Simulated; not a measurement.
The cost of calculations on CH5NTe

CH5NTe (SMILES NC[TeH]) has 8 atoms, and is taken here as neutral and with spin multiplicity 1. A run at the CCSD(T)/def2-TZVPP level (182 basis functions) took 78 s, on 2 threads of an Arm Neoverse V1. Every run below took under five minutes.

Neighbour distances include: C–Te 2.17 Å, C–N 1.44 Å, Te–H 1.66 Å, N–H 1.01 Å. Single points, computed with an electronic-structure code. Settings: core potential. Each one ran with 2 threads of an Arm Neoverse V1.

Method      Basis                       Energy (hartree)  Correlation energy (hartree)  HOMO–LUMO gap (eV)  Wall time  Notes
BLYP-D4     def2-TZVPP (182 functions)  −363.82571        –                             3.50                1.9 s
revPBE-D4   def2-TZVPP (182 functions)  −363.94365        –                             3.60                1.9 s
B97M-V      def2-TZVPP (182 functions)  −363.88855        –                             3.99                9.5 s
r²SCAN      def2-TZVPP (182 functions)  −363.95592        –                             –                   3.8 s
HSE06-D4    def2-TZVPP (182 functions)  −363.80330        –                             4.68                3.1 s
PBE0-D4     def2-TZVPP (182 functions)  −363.81085        –                             5.45                2.6 s
r²SCANh-D4  def2-TZVPP (182 functions)  −363.94128        –                             4.72                4.6 s
B2PLYP      def2-TZVPP (182 functions)  −363.64857        –                             –                   5.5 s      6 frozen orbitals
MP2         def2-QZVPP (346 functions)  −363.30179        −1.05017                      –                   16 s       6 frozen orbitals
RPA@PBE     def2-TZVPP (182 functions)  −363.46379        −1.25298                      –                   5.5 s      6 frozen orbitals
CCSD(T)     def2-TZVPP (182 functions)  −363.13542        −0.89060                      –                   78 s       6 frozen orbitals

On like hardware and at like settings, B2PLYP/def2-TZVPP took about 2.9 times as long as BLYP-D4/def2-TZVPP, RPA@PBE/def2-TZVPP about 2.9 times and CCSD(T)/def2-TZVPP about 41 times. No ratio to BLYP-D4/def2-TZVPP is drawn for MP2/def2-QZVPP, since the runs differ in settings.

The CCSD(T)/def2-TZVPP run was launched with:
    dft run in.yaml --threads 2 --pin off --events-out ev --progress --plain --max-ram 4352MiB

Each time is the wall time of a single run on a shared host, where other jobs can slow it. The times of the program are those of a development build of December 2026. Unless noted, its times include a search for a lower state from other starts. Results belong to these settings; their convergence is not shown here.
